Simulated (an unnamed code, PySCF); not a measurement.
# C4H9O: results and run times by method

C4H9O (SMILES C[O+]=C(C)C) has 14 atoms, and is taken here with a charge of +1 and with spin multiplicity 1.

Neighbour distances: C–O 1.26 to 1.45 Å, C–C 1.47 Å, C–H 1.09 to 1.10 Å. Single points, computed with PySCF 2.14.0 (with in-house routines). Settings: ma-def2-TZVP (229 functions); density fitting. Hardware for each run: 1 thread of an Arm Neoverse N1.
- BLYP-D3(BJ): 36 s; energy −232.79863 hartree, HOMO–LUMO gap 5.35 eV
- r²SCAN-D3(BJ): 63 s; energy −232.74416 hartree, HOMO–LUMO gap 5.88 eV
- PBE0-D3(BJ): 17 s; energy −232.60928 hartree, HOMO–LUMO gap 7.98 eV

With matching settings and hardware, PBE0-D3(BJ) took about 0.47 times as long as BLYP-D3(BJ). A ratio under one can come from fewer iterations or a quieter host. No ratio to BLYP-D3(BJ) is drawn for r²SCAN-D3(BJ), since the runs differ in settings.

Neighbour distances: C–O 1.26 to 1.45 Å, C–C 1.47 Å, C–H 1.09 to 1.10 Å. Single points, run with the unnamed code. Each one ran with 2 threads of an AMD EPYC (Zen 3).
- MP2 (def2-TZVPP, 281 functions; 5 frozen orbitals): energy −232.31364 hartree, correlation energy −0.89628 hartree
- CCSD(T) (def2-SVP, 115 functions; 5 frozen orbitals): energy −231.96434 hartree, correlation energy −0.81204 hartree

The CCSD(T)/def2-SVP run was launched with `dft run input.yaml --threads 2 --pin off --max-ram 4350MiB --events-out events.jsonl --progress --plain --runs-dir runs`.

Each time is the wall time of a single run on a shared host, where other jobs can slow it. The unnamed code was a development build of December 2026. The results hold for the settings shown, and need not be converged.
